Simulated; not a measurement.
# The cost of calculations on CH3OSi2

CH3OSi2 has 7 atoms, and is taken here with a charge of −1 and with spin multiplicity 1. A run at the CCSD(T)/def2-TZVPPD level (224 basis functions) needed 79 s, on 2 threads of an Arm Neoverse V2. Every run below took under five minutes.

Neighbour distances: Si–O 1.88 Å, Si–C 1.83 to 1.88 Å, C–O 1.29 Å, Si–H 1.51 to 1.54 Å. Single points, run with an electronic-structure code. Settings: def2-TZVPPD (224 functions). Hardware for each run: 2 threads of an Arm Neoverse V2.
- PBE-D4: 2.5 s; energy −693.73522 hartree
- r²SCAN-D4: 5.5 s; energy −694.03440 hartree
- B3LYP-D4: 3.7 s; energy −694.20199 hartree
- PBE0-D4: 3.5 s; energy −693.77632 hartree, HOMO–LUMO gap 4.14 eV
- ωB97M-V: 13 s; energy −694.06443 hartree
- CCSD(T) (12 frozen orbitals): 79 s; energy −693.03340 hartree, correlation energy −0.70697 hartree

On like hardware and at like settings, r²SCAN-D4 took about 2.2 times as long as PBE-D4, ωB97M-V about 5.0 times and CCSD(T) about 31 times.

The CCSD(T) run was launched with `dft run in.yaml --threads 2 --pin off --events-out ev --progress --plain --max-ram 4352MiB`.

Each time is the wall time of a single run on a host shared with other jobs, which makes it rough. The program was a development build of December 2026, and later builds may differ in speed. Unless noted, its times include a search for a lower state from other starts. Results belong to these settings; their convergence is not shown here.
